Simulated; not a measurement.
# What r²SCAN50 and r²SCANh cost for C2H3NO

C2H3NO (SMILES NC#CO) has 7 atoms, and is taken here as neutral and with spin multiplicity 3, which need not be its ground state. A run at the r²SCANh-D4/def2-TZVPP level (166 basis functions) took 32 s, on 2 threads of an Intel Xeon Platinum 8488C (Sapphire Rapids). Every run below took under a minute.

Neighbour distances include: C–O 1.31 Å, C–N 1.35 Å, C–C 1.20 Å, O–H 0.96 Å. Single points with forces, computed with an electronic-structure code. Each run used 2 threads of an Intel Xeon Platinum 8488C (Sapphire Rapids).
- r²SCAN50 (cc-pVTZ-DK, 162 functions; unrestricted): 13 s; energy −207.70030 hartree, dipole 5.98 D
- r²SCANh-D4 (def2-TZVPP, 166 functions; restricted open-shell): 32 s; energy −207.65587 hartree, dipole 1.80 D

No ratio is drawn from the two times, since the runs differ in settings.

The r²SCANh-D4/def2-TZVPP run was launched with `dft run in.yaml --threads 2 --pin off --events-out ev --progress --plain --max-ram 4352MiB`.

Times are wall-clock times, each measured once on a shared host, where other jobs can slow it. The times of the program are those of a development build of December 2026. Unless noted, its times include a search for a lower state from other starts. The results hold for the settings shown, and need not be converged.
